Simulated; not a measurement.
# Timings for Ta2P2: PBE, RPA@PBE and more

Ta2P2 has 4 atoms, and is taken here as neutral and with spin multiplicity 5, which need not be its ground state. A run at the RPA@PBE/def2-TZVP level (154 basis functions) took 7.0 s, on 4 threads of an Arm Neoverse V1, building on an earlier run. Every run below took under a minute.

Neighbour distances: Ta–Ta 2.52 Å, Ta–P 2.45 Å, P–P 2.22 Å. Single points, computed with an electronic-structure code. Settings: def2-TZVP (154 functions); unrestricted; no search from other starts; core potential; started from an earlier run. Each run used 4 threads of an Arm Neoverse V1.

| Method | Energy (hartree) | Correlation energy (hartree) | Wall time | Notes |
| --- | --- | --- | --- | --- |
| LDA | −793.96077 | – | 2.2 s |  |
| PBE-D4 | −796.44026 | – | 4.4 s |  |
| r²SCAN-D4 | −796.67096 | – | 26 s |  |
| B3LYP-D4 | −796.72053 | – | 14 s |  |
| CAM-B3LYP-D4 | −796.52338 | – | 17 s |  |
| PBE0-D4 | −796.38429 | – | 14 s |  |
| B2PLYP | −796.15333 | – | 14 s | 10 frozen orbitals |
| MP2 | −795.06337 | −0.91607 | 4.4 s | 10 frozen orbitals |
| RPA@PBE | −795.46473 | −1.41841 | 7.0 s | 10 frozen orbitals |

No ratio to PBE-D4 is drawn for the higher levels, because of a start from an earlier run. ⟨S²⟩ of the unrestricted determinant reaches 6.93, against 6.00 for a pure spin state.

The RPA@PBE run was launched with `dft run in.yaml --threads 4 --pin off --events-out ev --progress --plain --max-ram 3916MiB`.

Each time is the wall time of a single run on a shared host, where other jobs can slow it. The times of the program are those of a development build of December 2026. Results belong to these settings; their convergence is not shown here.
